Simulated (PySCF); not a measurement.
# The cost of calculations on C6H7NOSi

C6H7NOSi (SMILES C=CC1(C=O)[SiH2]C1C#N) has 16 atoms, and is taken here as neutral and with spin multiplicity 1. A run at the B3LYP/def2-SVP level (165 basis functions) took 11 s in PySCF, on 1 thread of an Arm Neoverse V2. Every run below took under a minute.

Neighbour distances include: Si–C 1.88 to 1.96 Å, C–O 1.21 Å, C–N 1.15 Å, C–C 1.33 to 1.55 Å. NMR calculation, computed with PySCF 2.14.0 (with in-house routines). Settings: pcSseg-1 (195 functions); density fitting; continuum solvent, tetrahydrofuran. mPW1PW91 took 25 s on 1 thread of an Arm Neoverse V2. Result: mean C shielding 77.8 ppm, mean H shielding 26.09 ppm, HOMO–LUMO gap 5.45 eV.

The geometry is the same as above. Single point, computed with PySCF 2.14.0 (with in-house routines). Settings: def2-SVP (165 functions); density fitting; continuum solvent, tetrahydrofuran. B3LYP took 11 s on 1 thread of an Arm Neoverse V2. Result: energy −651.89262 hartree, HOMO–LUMO gap 5.07 eV, dipole 4.89 D.

Times are wall-clock times, each measured once on a shared host, where other jobs can slow it. Results belong to these settings; their convergence is not shown here.
